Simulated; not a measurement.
# The cost of calculations on LaScO3

The system is a crystal of composition LaScO3. A run at the HSE06 level (5 atoms, 6×6×4 k mesh) took 49 s, on one NVIDIA H100 GPU and 2 threads of an AMD EPYC 7R13 (Zen 3).

Cell: 5 atoms, space group P3m1, edges of 3.695, 3.695 and 5.875 Å, angles of 90°, 90° and 120°, 13.89 Å³ per atom. Single points with forces, stress and bands on a path, run with an electronic-structure code. Settings: no spin polarisation.
- PBE (plane waves to 420 eV with PAW; 12×12×4 mesh): 7.3 s on 2 threads of an AMD EPYC 7R13 (Zen 3); gap 3.55 eV, pressure 2.0 GPa, largest force 0.078 eV/Å
- r²SCAN (plane waves to 500 eV with PAW; 12×12×4 mesh): 12 s on 2 threads of an AMD EPYC 7R13 (Zen 3); gap 3.97 eV, pressure 0.0 GPa, largest force 0.001 eV/Å
- HSE06 (plane waves to 420 eV with PAW; 6×6×4 mesh): 49 s on one NVIDIA H100 GPU and 2 threads of an AMD EPYC 7R13 (Zen 3); gap 5.13 eV, pressure −1.1 GPa, largest force 0.156 eV/Å
- PBE0 (plane waves to 420 eV with PAW; 6×6×4 mesh): 48 s on one NVIDIA H100 GPU and 2 threads of an AMD EPYC 7R13 (Zen 3); gap 5.88 eV, pressure −1.0 GPa, largest force 0.155 eV/Å

No ratio to PBE is drawn for r²SCAN, HSE06 or PBE0, since the runs differ in hardware or settings.

Starting cell: 5 atoms, space group P3m1, edges of 3.710, 3.710 and 5.953 Å, angles of 90°, 90° and 120°, 14.19 Å³ per atom. Relaxations of cell and atoms, run with an electronic-structure code. Settings: a 12×12×4 k mesh; no spin polarisation. Each run used 2 threads of an AMD EPYC 7R13 (Zen 3).
- PBEsol (plane waves to 420 eV with PAW): 46 s; relaxed volume 13.55 Å³/atom, gap 3.54 eV
- r²SCAN (plane waves to 500 eV with PAW): 68 s; relaxed volume 13.89 Å³/atom, gap 3.97 eV

No cost ratio is given, since the runs differ in settings.

The r²SCAN (relaxation) run was launched with `dft run input.yaml --threads 2 --pin off --max-ram 29491MiB --backend cpu --events-out ev --progress --plain --runs-dir out`.

Times are wall-clock times, each measured once on a shared host, where other jobs can slow it. Other jobs may have used the GPU too. The times of the program are those of a development build of December 2026. Gaps are read on the k mesh, which can miss the band edges. Results belong to these settings; their convergence is not shown here.
